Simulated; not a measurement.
# What PBE0 and CCSD(T) cost for CH4F2SiSn

CH4F2SiSn has 9 atoms, and is taken here as neutral and with spin multiplicity 1. A run at the CCSD(T)/def2-SVP level (106 basis functions) needed 8.1 s, on 2 threads of an Intel Xeon 6975P-C (Granite Rapids). Every run below took under ten seconds.

Neighbour distances include: Sn–Si 3.09 Å, Sn–C 2.27 Å, Si–F 1.62 to 1.67 Å, Si–C 1.82 Å. Single points, computed with an electronic-structure code. Settings: core potential. Each one ran with 2 threads of an Intel Xeon 6975P-C (Granite Rapids).
- PBE0 (def2-TZVPD, 252 functions; also forces): 6.6 s; energy −743.87517 hartree, HOMO–LUMO gap 4.30 eV, dipole 2.02 D
- MP2 (def2-TZVPP, 241 functions; 12 frozen orbitals): 5.1 s; energy −742.70835 hartree, correlation energy −1.10645 hartree
- CCSD(T) (def2-SVP, 106 functions; 12 frozen orbitals): 8.1 s; energy −741.94169 hartree, correlation energy −0.75952 hartree

No ratio to PBE0/def2-TZVPD is drawn for MP2/def2-TZVPP or CCSD(T)/def2-SVP, since the runs differ in settings.

The CCSD(T)/def2-SVP run was launched with `dft run input.yaml --threads 2 --pin off --max-ram 4350MiB --events-out events.jsonl --progress --plain --runs-dir runs`.

Times are wall-clock times, each measured once on a host shared with other jobs, which makes it rough. The program was a development build of December 2026, and later builds may differ in speed. Unless noted, its times include a search for a lower state from other starts. Results belong to these settings; their convergence is not shown here.
